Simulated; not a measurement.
How long does CCSD(T) take for C3H4Mg?

C3H4Mg has 8 atoms, and is taken here as neutral and with spin multiplicity 1. A run at the CCSD(T)/def2-TZVPP level (181 basis functions) finished in 40 s, on 2 threads of an AMD EPYC 9B14. Every run below took under a minute.

Neighbour distances: Mg–C 2.10 to 2.69 Å, C–C 1.28 to 1.34 Å, Mg–H 1.69 Å, C–H 1.08 Å. Single points, run with an electronic-structure code. Settings: def2-TZVPP (181 functions). Each one ran with 2 threads of an AMD EPYC 9B14.

Method     Energy (hartree)  Correlation energy (hartree)  HOMO–LUMO gap (eV)  Wall time  Notes
PBE-D4     −316.48720        –                             –                   1.4 s
r²SCAN-D4  −316.66924        –                             –                   2.7 s
B3LYP-D4   −316.80292        –                             –                   1.6 s
PBE0-D4    −316.51480        –                             5.97                1.6 s
ωB97M-V    −316.69648        –                             –                   5.5 s
CCSD(T)    −316.24193        −0.74115                      –                   40 s       4 frozen orbitals

On like hardware and at like settings, r²SCAN-D4 took about 1.9 times as long as PBE-D4, ωB97M-V about 3.9 times and CCSD(T) about 29 times.

The CCSD(T) run was launched with:
    dft run in.yaml --threads 2 --pin off --events-out ev --progress --plain --max-ram 4352MiB

Times are wall-clock times, each measured once on a shared host, where other jobs can slow it. The program was a development build of December 2026, and later builds may differ in speed. Unless noted, its times include a search for a lower state from other starts. The results hold for the settings shown, and need not be converged.
